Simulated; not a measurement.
# How long does CCSD(T) take for C3H5FSi?

C3H5FSi (SMILES CC1=C[SiH]1F) has 10 atoms, and is taken here as neutral and with spin multiplicity 1. A run at the CCSD(T)/def2-TZVPP level (236 basis functions) finished in 56 s, on 4 threads of an Intel Xeon Platinum 8488C (Sapphire Rapids). Every run below took under a minute.

Neighbour distances include: Si–F 1.60 Å, Si–C 1.78 to 1.79 Å, C–C 1.35 to 1.48 Å, Si–H 1.47 Å. Single points, computed with an electronic-structure code. Hardware for each run: 4 threads of an Intel Xeon Platinum 8488C (Sapphire Rapids).

| Method | Basis | Energy (hartree) | Correlation energy (hartree) | HOMO–LUMO gap (eV) | Dipole (D) | Wall time | Notes |
| --- | --- | --- | --- | --- | --- | --- | --- |
| LDA | def2-TZVPP (236 functions) | −503.87160 | – | 4.90 | – | 1.0 s |  |
| BLYP-D4 | def2-TZVPP (236 functions) | −506.71286 | – | 5.06 | – | 1.4 s |  |
| B97M-V | def2-TZVPP (236 functions) | −506.66336 | – | 5.68 | – | 4.5 s |  |
| r²SCAN-D4 | def2-TZVPP (236 functions) | −506.62781 | – | 5.51 | 1.89 | 2.4 s | also forces |
| CAM-B3LYP-D4 | def2-TZVPP (236 functions) | −506.68635 | – | 9.86 | – | 2.4 s |  |
| HSE06-D4 | def2-TZVPP (236 functions) | −506.39045 | – | 6.53 | – | 2.4 s |  |
| PBE0-D4 | def2-TZVPP (236 functions) | −506.40847 | – | 7.32 | – | 1.8 s |  |
| B2PLYP | def2-TZVPP (236 functions) | −506.48435 | – | – | – | 3.7 s | 9 frozen orbitals |
| MP2 | def2-QZVPP (448 functions) | −505.92261 | −0.91178 | – | – | 13 s | 9 frozen orbitals |
| RPA@PBE | def2-TZVPP (236 functions) | −506.30635 | −1.37104 | – | – | 3.1 s | 9 frozen orbitals |
| CCSD(T) | def2-TZVPP (236 functions) | −505.90716 | −0.91545 | – | – | 56 s | 9 frozen orbitals |

At the same numerical settings on the same kind of machine, B2PLYP/def2-TZVPP took about 3.7 times as long as LDA/def2-TZVPP, RPA@PBE/def2-TZVPP about 3.1 times and CCSD(T)/def2-TZVPP about 56 times. No ratio to LDA/def2-TZVPP is drawn for r²SCAN-D4/def2-TZVPP or MP2/def2-QZVPP, since the runs differ in settings.

Times are wall-clock times, each measured once on a shared host, where other jobs can slow it. The program was a development build of December 2026, and later builds may differ in speed. Unless noted, its times include a search for a lower state from other starts. The results hold for the settings shown, and need not be converged.
